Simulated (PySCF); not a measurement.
# The cost of calculations on C2H6BO2

C2H6BO2 (SMILES [BH2-]1OCCO1) has 11 atoms, and is taken here with a charge of −1 and with spin multiplicity 1. A run at the MP2/cc-pVDZ level (100 basis functions) finished in 26 s in PySCF, on 1 thread of an Intel Xeon at 2.7 GHz. Every run below took under five minutes.

Neighbour distances include: C–O 1.37 Å, B–O 1.52 Å, C–C 1.54 Å, C–H 1.11 Å. Single points with forces, computed with PySCF 2.14.0. Each one ran with 1 thread of an Intel Xeon at 2.7 GHz.

| Method | Basis | Energy (hartree) | Correlation energy (hartree) | HOMO–LUMO gap (eV) | Wall time | Notes |
| --- | --- | --- | --- | --- | --- | --- |
| PBE | 6-31G** (100 functions) | −254.86245 | – | 5.66 | 60 s |  |
| HF | def2-SVP (100 functions) | −253.48347 | – | 13.51 | 11 s |  |
| B3LYP | 6-31+G* (102 functions) | −255.20581 | – | 4.36 | 62 s |  |
| PBE0 | def2-SVP (100 functions) | −254.70397 | – | 6.97 | 43 s |  |
| MP2 | cc-pVDZ (100 functions) | −254.44263 | −0.75379 | – | 26 s | 5 frozen orbitals |

On like hardware and at like settings, PBE0/def2-SVP took about 3.9 times as long as HF/def2-SVP. No ratio to HF/def2-SVP is drawn for B3LYP/6-31+G* or MP2/cc-pVDZ, since the runs differ in settings. The highest filled level lies above zero in at least one run, where the extra charge is then held only by the finite basis.

The MP2/cc-pVDZ run was launched with `OMP_NUM_THREADS=1 python run.py`.

Each time is the wall time of a single run on a host shared with other jobs, which makes it rough. Results belong to these settings; their convergence is not shown here.
